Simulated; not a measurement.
# CH3BBrMg at 2 levels of theory: results, times and hardware

CH3BBrMg (SMILES [Br][Mg]1<-[BH2][CH]1) has 7 atoms, and is taken here as neutral and with spin multiplicity 2. A run at the CCSD(T)/def2-SVP level (93 basis functions) needed 34 s, on 2 threads of an Arm Neoverse V1. Every run below took under a minute.

Neighbour distances include: Mg–Br 2.35 Å, Mg–C 2.14 Å, Mg–B 2.38 Å, B–C 1.45 Å. Single points, computed with an electronic-structure code. Settings: unrestricted. Each run used 2 threads of an Arm Neoverse V1.
- MP2 (def2-TZVPP, 184 functions; 12 frozen orbitals): 8.1 s; energy −2837.08481 hartree, correlation energy −0.71637 hartree
- CCSD(T) (def2-SVP, 93 functions; 12 frozen orbitals): 34 s; energy −2836.42446 hartree, correlation energy −0.51710 hartree

No ratio is drawn from the two times, since the runs differ in settings.

The CCSD(T)/def2-SVP run was launched with `dft run input.yaml --threads 2 --pin off --max-ram 4350MiB --events-out events.jsonl --progress --plain --runs-dir runs`.

Times are wall-clock times, each measured once on a host shared with other jobs, which makes it rough. The program was a development build of December 2026, and later builds may differ in speed. Unless noted, its times include a search for a lower state from other starts. Results belong to these settings; their convergence is not shown here.
